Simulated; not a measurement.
# Timings for CHBI: PBE, CCSD(T) and more

CHBI (SMILES B=[C-]I) has 4 atoms, and is taken here with a charge of −1 and with spin multiplicity 1. A run at the CCSD(T)/def2-TZVPPD level (150 basis functions) finished in 13 s, on 2 threads of an Arm Neoverse V1.

Neighbour distances: C–I 2.00 Å, B–C 1.32 Å, B–H 1.18 Å. Single points, computed with an electronic-structure code. Settings: def2-TZVPPD (150 functions); core potential. Each run used 2 threads of an Arm Neoverse V1.
- PBE-D4: 1.6 s; energy −361.13706 hartree
- r²SCAN-D4: 3.2 s; energy −361.30976 hartree
- B3LYP-D4: 2.4 s; energy −361.34491 hartree
- PBE0-D4: 1.9 s; energy −361.16499 hartree, HOMO–LUMO gap 3.38 eV
- ωB97M-V: 8.0 s; energy −361.19141 hartree
- CCSD(T) (6 frozen orbitals): 13 s; energy −360.51411 hartree, correlation energy −0.78029 hartree

On like hardware and at like settings, r²SCAN-D4 took about 2.0 times as long as PBE-D4, ωB97M-V about 5.2 times and CCSD(T) about 8.1 times.

The CCSD(T) run was launched with `dft run in.yaml --threads 2 --pin off --events-out ev --progress --plain --max-ram 4352MiB`.

Times are wall-clock times, each measured once on a shared host, where other jobs can slow it. The times of the program are those of a development build of December 2026. Unless noted, its times include a search for a lower state from other starts. The results hold for the settings shown, and need not be converged.
